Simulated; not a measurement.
# The cost of calculations on CH2BrFSn

CH2BrFSn has 6 atoms, and is taken here as neutral and with spin multiplicity 1. A run at the r²SCAN-D4/def2-SVP level (96 basis functions) finished in 9.3 s, on 1 thread of an AMD EPYC (Zen 3).

Neighbour distances: Sn–F 2.08 Å, Sn–C 2.23 Å, C–Br 1.83 Å. No bond of normal length joins CBrFSn, H and H, which come within 0.81 Å. Single points, run with an electronic-structure code. Each run used 1 thread of an AMD EPYC (Zen 3).

| Method | Basis | Energy (hartree) | Wall time | Notes |
| --- | --- | --- | --- | --- |
| r²SCAN-D4 | def2-SVP (96 functions) | −2927.02685 | 9.3 s | no search from other starts; core potential |
| HF | STO-3G (57 functions) | −8644.30055 | 7.8 s |  |

No cost ratio is given, since the runs differ in settings.

The r²SCAN-D4/def2-SVP run was launched with `dft run input.yaml --threads 1 --pin off --max-ram 2610MiB --events-out events.jsonl --progress --plain --runs-dir runs`.

Times are wall-clock times, each measured once on a host shared with other jobs, which makes it rough. The program was a development build of December 2026, and later builds may differ in speed. Unless noted, its times include a search for a lower state from other starts. Results belong to these settings; their convergence is not shown here.
